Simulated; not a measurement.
What PBE and CCSD(T) cost for AlHO2F2

AlHO2F2 has 6 atoms, and is taken here as neutral and with spin multiplicity 1. A run at the CCSD(T)/def2-TZVPP level (180 basis functions) needed 47 s, on 4 threads of an AMD EPYC 7R43 (Zen 3). Every run below took under a minute.

Neighbour distances: Al–F 1.63 to 1.64 Å, Al–O 1.75 to 1.89 Å, O–O 1.50 Å, O–H 0.97 Å. The geometry need not be a minimum. Single points, computed with an electronic-structure code. Hardware for each run: 4 threads of an AMD EPYC 7R43 (Zen 3).

Method     Basis                       Energy (hartree)  Correlation energy (hartree)  HOMO–LUMO gap (eV)  Wall time  Notes
LDA        def2-TZVPP (180 functions)  −590.07165        –                             –                   1.1 s
PBE-D4     def2-TZVPP (180 functions)  −592.97663        –                             –                   1.5 s
B97M-V     def2-TZVPP (180 functions)  −593.27270        –                             –                   3.9 s
r²SCAN-D4  def2-TZVPP (180 functions)  −593.27616        –                             –                   2.4 s
B3LYP-D4   def2-TZVPP (180 functions)  −593.47817        –                             –                   2.2 s
PBE0-D4    def2-TZVPP (180 functions)  −592.98675        –                             7.74                2.4 s
ωB97M-V    def2-TZVPP (180 functions)  −593.35403        –                             –                   4.5 s
PBE-QIDH   def2-TZVPP (180 functions)  −592.85536        –                             –                   3.9 s      9 frozen orbitals
MP2        def2-QZVPP (328 functions)  −592.55373        −1.14573                      –                   11 s       9 frozen orbitals
RPA@PBE    def2-TZVPP (180 functions)  −592.89347        −1.57489                      –                   3.0 s      9 frozen orbitals
CCSD(T)    def2-TZVPP (180 functions)  −592.47382        −1.09071                      –                   47 s       9 frozen orbitals

At the same numerical settings on the same kind of machine, PBE-QIDH/def2-TZVPP took about 2.6 times as long as PBE-D4/def2-TZVPP, RPA@PBE/def2-TZVPP about 2.0 times and CCSD(T)/def2-TZVPP about 31 times. No ratio to PBE-D4/def2-TZVPP is drawn for MP2/def2-QZVPP, since the runs differ in settings.

The CCSD(T)/def2-TZVPP run was launched with:
    dft run in.yaml --threads 4 --pin off --events-out ev --progress --plain --max-ram 9574MiB

Times are wall-clock times, each measured once on a shared host, where other jobs can slow it. The program was a development build of December 2026, and later builds may differ in speed. Unless noted, its times include a search for a lower state from other starts. The results hold for the settings shown, and need not be converged.
